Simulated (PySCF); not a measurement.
# What ωB97X-D and PBE0 cost for C7H11P

C7H11P (SMILES C1=CCP(C2CC2)C1) has 19 atoms, and is taken here as neutral and with spin multiplicity 1. A TDDFT calculation at the PBE0/def2-SVPD level (252 basis functions) finished in 39 s in PySCF, on 1 thread of an Arm Neoverse V2.

Neighbour distances: C–P 1.84 to 1.87 Å, C–C 1.32 to 1.50 Å, C–H 1.08 to 1.10 Å. TDDFT calculation with polarisability, run with PySCF 2.14.0 (with in-house routines). Settings: def2-SVPD (252 functions); density fitting. PBE0 (6 singlets and 2 triplets) took 39 s on 1 thread of an Arm Neoverse V2. Result: lowest singlet excitation 5.79 eV, HOMO–LUMO gap 7.02 eV.

Neighbour distances: C–P 1.84 to 1.87 Å, C–C 1.32 to 1.50 Å, C–H 1.08 to 1.10 Å. NMR calculation, run with PySCF 2.14.0 (with in-house routines). Settings: pcSseg-1 (198 functions); density fitting; continuum solvent, water. ωB97X-D took 34 s on 1 thread of an Intel Xeon Platinum 8488C (Sapphire Rapids). Result: mean C shielding 133.6 ppm, mean H shielding 29.45 ppm, HOMO–LUMO gap 11.03 eV.

Times are wall-clock times, each measured once on a shared host, where other jobs can slow it. Results belong to these settings; their convergence is not shown here.
